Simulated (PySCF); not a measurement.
# C2HCsF: results and run times by method

C2HCsF has 5 atoms, and is taken here with a charge of +1 and with spin multiplicity 1. A run at the PBE0-D3(BJ)/def2-TZVP level (128 basis functions) took 3.8 s in PySCF, on 1 thread of an Arm Neoverse N1. Every run below took under a minute.

Neighbour distances: Cs–F 3.06 Å, C–F 1.29 Å, C–C 1.20 Å, C–H 1.08 Å. Single points, run with PySCF 2.14.0 (with in-house routines). Settings: def2-TZVP (128 functions); density fitting; core potential. Each run used 1 thread of an Arm Neoverse N1.
- PBE-D3(BJ): 6.7 s; energy −196.43411 hartree, HOMO–LUMO gap 4.74 eV
- M06-L: 11 s; energy −196.59656 hartree, HOMO–LUMO gap 5.53 eV
- BHandHLYP: 3.3 s; energy −196.47845 hartree, HOMO–LUMO gap 8.24 eV
- CAM-B3LYP-D3(BJ): 4.4 s; energy −196.52674 hartree, HOMO–LUMO gap 8.61 eV
- PBE0-D3(BJ): 3.8 s; energy −196.42869 hartree, HOMO–LUMO gap 6.69 eV

At the same numerical settings on the same kind of machine, CAM-B3LYP-D3(BJ) took about 0.66 times as long as PBE-D3(BJ). A ratio under one can come from fewer iterations or a quieter host. No ratio to PBE-D3(BJ) is drawn for M06-L or PBE0-D3(BJ), because of different settings or possibly different loads on the hosts.

Each time is the wall time of a single run on a host shared with other jobs, which makes it rough. The results hold for the settings shown, and need not be converged.
